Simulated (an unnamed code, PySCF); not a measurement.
# What CCSD(T) cost for C5H5NO2

C5H5NO2 (SMILES Nc1cccoc1=O) has 13 atoms, and is taken here as neutral and with spin multiplicity 1. A run at the CCSD(T)/def2-SVP level (137 basis functions) finished in 33 s in the unnamed code, on 4 threads of an Arm Neoverse V1.

Neighbour distances include: C–O 1.21 to 1.35 Å, C–N 1.36 Å, C–C 1.35 to 1.47 Å, N–H 1.00 to 1.01 Å. NMR calculations, run with PySCF 2.14.0 (with in-house routines). Settings: density fitting. Each run used 1 thread of an AMD EPYC 7B13 (Zen 3).
- B97-D (3-21G, 82 functions): mean C shielding 94.7 ppm, mean H shielding 28.32 ppm, HOMO–LUMO gap 3.02 eV
- PBE0 (pcSseg-1, 161 functions; also field gradients and a triplet excitation): mean C shielding 52.3 ppm, mean H shielding 26.18 ppm, HOMO–LUMO gap 4.71 eV

Another geometry was used too. Neighbour distances include: C–O 1.21 to 1.37 Å, C–N 1.36 Å, C–C 1.36 to 1.47 Å, N–H 1.01 Å. Single points, computed with the unnamed code. Hardware for each run: 4 threads of an Arm Neoverse V1.
- MP2 (def2-TZVPP, 318 functions; 8 frozen orbitals): 9.3 s; energy −398.01458 hartree, correlation energy −1.45037 hartree
- CCSD(T) (def2-SVP, 137 functions; 8 frozen orbitals): 33 s; energy −397.36072 hartree, correlation energy −1.25597 hartree

No cost ratio is given, since the runs differ in settings.

Neighbour distances include: C–O 1.21 to 1.35 Å, C–N 1.36 Å, C–C 1.35 to 1.47 Å, N–H 1.00 to 1.01 Å. Single point, computed with the unnamed code. Settings: def2-SVP (137 functions); no search from other starts. r²SCAN-D4 took 2.0 s on 4 threads of an Arm Neoverse V1. Result: energy −398.22970 hartree.

The CCSD(T)/def2-SVP run was launched with `dft run input.yaml --threads 4 --pin off --max-ram 7830MiB --events-out events.jsonl --progress --plain --runs-dir runs`.

Each time is the wall time of a single run on a shared host, where other jobs can slow it. The unnamed code was a development build of December 2026, and later builds may differ in speed. Unless noted, its times include a search for a lower state from other starts. Results belong to these settings; their convergence is not shown here.
